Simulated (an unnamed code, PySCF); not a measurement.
# Timings for C4HF3O2: CCSD(T) and more

C4HF3O2 (SMILES O=C(O)C#CC(F)(F)F) has 10 atoms, and is taken here as neutral and with spin multiplicity 1. A run at the CCSD(T)/def2-SVP level (131 basis functions) took 31 s in the unnamed code, on 4 threads of an Arm Neoverse V1.

Neighbour distances: C–F 1.34 Å, C–O 1.20 to 1.33 Å, C–C 1.20 to 1.46 Å, O–H 0.97 Å. NMR calculations, run with PySCF 2.14.0 (with in-house routines). Settings: pcSseg-1 (158 functions); density fitting. Hardware for each run: 1 thread of an AMD EPYC 9R14 (Zen 4).

| Method | Mean C shielding (ppm) | Mean H shielding (ppm) | HOMO–LUMO gap (eV) | Notes |
| --- | --- | --- | --- | --- |
| OLYP | 78.1 | 25.33 | 4.33 |  |
| PBE0 | 76.9 | 25.06 | 6.84 | also field gradients and fields on a grid |

Another geometry was used too. Neighbour distances: C–F 1.35 Å, C–O 1.22 to 1.35 Å, C–C 1.22 to 1.47 Å, O–H 0.98 Å. Single points, computed with the unnamed code. Each one ran with 4 threads of an Arm Neoverse V1.

| Method | Basis | Energy (hartree) | Correlation energy (hartree) | Wall time | Notes |
| --- | --- | --- | --- | --- | --- |
| MP2 | def2-TZVPP (293 functions) | −602.09983 | −1.81010 | 8.1 s | 9 frozen orbitals |
| CCSD(T) | def2-SVP (131 functions) | −601.03708 | −1.47816 | 31 s | 9 frozen orbitals |

No cost ratio is given, since the runs differ in settings.

Neighbour distances: C–F 1.34 Å, C–O 1.20 to 1.33 Å, C–C 1.20 to 1.46 Å, O–H 0.97 Å. Single point, computed with the unnamed code. Settings: def2-SVP (131 functions); no search from other starts. r²SCAN-D4 took 1.7 s on 4 threads of an Arm Neoverse V1. Result: energy −602.20527 hartree.

The CCSD(T)/def2-SVP run was launched with `dft run input.yaml --threads 4 --pin off --max-ram 7830MiB --events-out events.jsonl --progress --plain --runs-dir runs`.

Each time is the wall time of a single run on a shared host, where other jobs can slow it. The times of the unnamed code are those of a development build of December 2026. Unless noted, its times include a search for a lower state from other starts. Results belong to these settings; their convergence is not shown here.
